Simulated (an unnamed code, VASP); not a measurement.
# K2ZrCl6: r²SCAN and PBE0

The system is a crystal of composition K2ZrCl6. A run at the PBE0 level (9 atoms, 2×2×2 k mesh) took 4.8 min in VASP, with 1 MPI rank on an Intel Xeon Platinum 8488C (Sapphire Rapids).

Cell: 9 atoms, space group Fm-3m, edges of 6.998 Å, angles of 60°, 26.93 Å³ per atom. Single point with forces, stress and fields on a grid, run with VASP 6.6.1. Settings: plane waves to 400 eV with PAW (Cl, K_sv, Zr_sv); a 2×2×2 k mesh; no spin polarisation. PBE0 (PRECFOCK = Fast) took 4.8 min with 1 MPI rank on an Intel Xeon Platinum 8488C (Sapphire Rapids). Result: gap 5.95 eV, pressure 4.8 GPa, largest force 1.306 eV/Å.

The forces show that the atoms are well away from equilibrium. The time of PBE0 includes a first step with PBE, which took 31 s. A busy host probably lengthened the run of PBE0.

Another cell: 9 atoms, space group Fm-3m, edges of 7.044 Å, angles of 60°, 27.46 Å³ per atom. Single point with forces, stress, bands on a path, DOS, Bader charges, populations and fields on a grid, computed with the unnamed code. Settings: plane waves to 500 eV with PAW; a 6×6×6 k mesh; no spin polarisation; started from an earlier run; r²SCAN. Result: gap 4.24 eV, pressure 3.7 GPa, largest force 1.229 eV/Å.

The forces show that the atoms are well away from equilibrium.

Each step of the PBE0 run was launched with `mpirun -np 1 vasp_std > vasp.out`.

Each time is the wall time of a single run on a host shared with other jobs, which makes it rough. The unnamed code was a development build of December 2026. Gaps are read on the k mesh, which can miss the band edges. Results belong to these settings; their convergence is not shown here.
